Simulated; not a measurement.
# How long does r²SCAN take for C6H3FOS?

C6H3FOS (SMILES C#Cc1cc(F)c(S)o1) has 12 atoms, and is taken here as neutral and with spin multiplicity 1. A run at the r²SCAN-D4/def2-SVP level (145 basis functions) needed 1.9 s, on 4 threads of an Arm Neoverse V2. Every run below took under ten seconds.

Neighbour distances include: C–S 1.75 Å, C–F 1.34 Å, C–O 1.34 to 1.36 Å, C–C 1.20 to 1.41 Å. Single points, run with an electronic-structure code. Each one ran with 4 threads of an Arm Neoverse V2.
- r²SCAN-D4 (def2-SVP, 145 functions; no search from other starts): 1.9 s; energy −802.92505 hartree
- HF (STO-3G, 52 functions): 0.20 s; energy −791.11363 hartree

No ratio is drawn from the two times, since the runs differ in settings.

The r²SCAN-D4/def2-SVP run was launched with `dft run input.yaml --threads 4 --pin off --max-ram 7830MiB --events-out events.jsonl --progress --plain --runs-dir runs`.

Each time is the wall time of a single run on a host shared with other jobs, which makes it rough. The program was a development build of December 2026, and later builds may differ in speed. Unless noted, its times include a search for a lower state from other starts. Results belong to these settings; their convergence is not shown here.
